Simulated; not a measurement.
# Timings for C5H10O: r²SCAN, CCSD(T) and more

C5H10O (SMILES CC1(O)CCC1) has 16 atoms, and is taken here as neutral and with spin multiplicity 1. A run at the CCSD(T)/def2-SVP level (134 basis functions) finished in 83 s, on 2 threads of an AMD EPYC (Zen 3). Every run below took under five minutes.

Neighbour distances: C–O 1.40 Å, C–C 1.51 to 1.55 Å, O–H 0.96 Å, C–H 1.10 Å. Single points, computed with an electronic-structure code. Each run used 2 threads of an AMD EPYC (Zen 3).

| Method | Basis | Energy (hartree) | Correlation energy (hartree) | Wall time | Notes |
| --- | --- | --- | --- | --- | --- |
| MP2 | def2-TZVPP (326 functions) | −271.20057 | −1.10119 | 33 s | 6 frozen orbitals |
| CCSD(T) | def2-SVP (134 functions) | −270.78205 | −0.98674 | 83 s | 6 frozen orbitals |

No cost ratio is given, since the runs differ in settings.

Another geometry was used too. Neighbour distances: C–O 1.41 Å, C–C 1.52 to 1.55 Å, O–H 0.96 Å, C–H 1.09 Å. Single point, run with an electronic-structure code. Settings: def2-SVP (134 functions); no search from other starts. r²SCAN-D4 took 8.2 s on 2 threads of an AMD EPYC (Zen 3). Result: energy −271.38539 hartree, HOMO–LUMO gap 7.34 eV.

The CCSD(T)/def2-SVP run was launched with `dft run input.yaml --threads 2 --pin off --max-ram 5220MiB --events-out events.jsonl --progress --plain --runs-dir runs`.

Times are wall-clock times, each measured once on a shared host, where other jobs can slow it. The program was a development build of December 2026, and later builds may differ in speed. Unless noted, its times include a search for a lower state from other starts. Results belong to these settings; their convergence is not shown here.
